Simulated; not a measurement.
# How long does r²SCAN take for NiH2Cl?

The system is a crystal of composition NiH2Cl. A run at the r²SCAN level (8 atoms, 8×6×6 k mesh) took 5.2 min, on 1 thread of an Intel Xeon at 2.3 GHz. Every run below took under ten minutes.

Cell: 8 atoms, space group Pmmn, edges of 3.960, 5.007 and 5.906 Å, angles of 90°, 14.64 Å³ per atom. Single points with forces, stress and populations, run with an electronic-structure code. Settings: spin-polarised. Each one ran with 1 thread of an Intel Xeon at 2.3 GHz.

| Method | Basis | k mesh | Gap (eV) | Pressure (GPa) | Largest force (eV/Å) | Net moment (μB) | Wall time | Notes |
| --- | --- | --- | --- | --- | --- | --- | --- | --- |
| PBE | PAW, 420 eV | 6×4×4 | none | 0.0 | 0.061 | 2.00 | 22 s |  |
| r²SCAN | PAW, 500 eV | 8×6×6 | 0.55 | −0.7 | 0.277 | 2.00 | 5.2 min | also bands on a path, DOS, Bader charges and fields on a grid |

No ratio is drawn from the two times, since the runs differ in settings.

The r²SCAN run was launched with `dft run input.yaml --threads 1 --pin off --max-ram 2560MiB --backend cpu --events-out ev --progress --plain --runs-dir out`.

Times are wall-clock times, each measured once on a host shared with other jobs, which makes it rough. The program was a development build of December 2026, and later builds may differ in speed. With spin, its times can include a search for a lower state. Gaps are read on the k mesh, which can miss the band edges. Some runs may not have reached the lowest state. Results belong to these settings; their convergence is not shown here.
